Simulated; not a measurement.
# How long does PBE0 take for In2O4?

In2O4 has 6 atoms, and is taken here as neutral and with spin multiplicity 1. A run at the PBE0-D4/def2-TZVPD level (272 basis functions) needed 8.5 s, on 4 threads of an AMD EPYC 9R45 (Zen 5). Every run below took under ten seconds.

Neighbour distances: In–O 2.29 to 2.43 Å, O–O 1.33 to 1.54 Å. Single points, computed with an electronic-structure code. Settings: def2-TZVPD (272 functions); no search from other starts; core potential. Each run used 4 threads of an AMD EPYC 9R45 (Zen 5).

| Method | Energy (hartree) | HOMO–LUMO gap (eV) | Wall time | Notes |
| --- | --- | --- | --- | --- |
| LDA | −678.42661 | – | 4.7 s | started from an earlier run |
| PBE-D4 | −680.88939 | – | 6.5 s | started from an earlier run |
| PBE0-D4 | −680.81254 | 1.57 | 8.5 s |  |

No ratio to PBE-D4 is drawn for PBE0-D4, since the runs differ in settings.

The PBE0-D4 run was launched with `dft run in.yaml --threads 4 --pin off --events-out ev --progress --plain --max-ram 4787MiB`.

Each time is the wall time of a single run on a host shared with other jobs, which makes it rough. The program was a development build of December 2026, and later builds may differ in speed. Results belong to these settings; their convergence is not shown here.
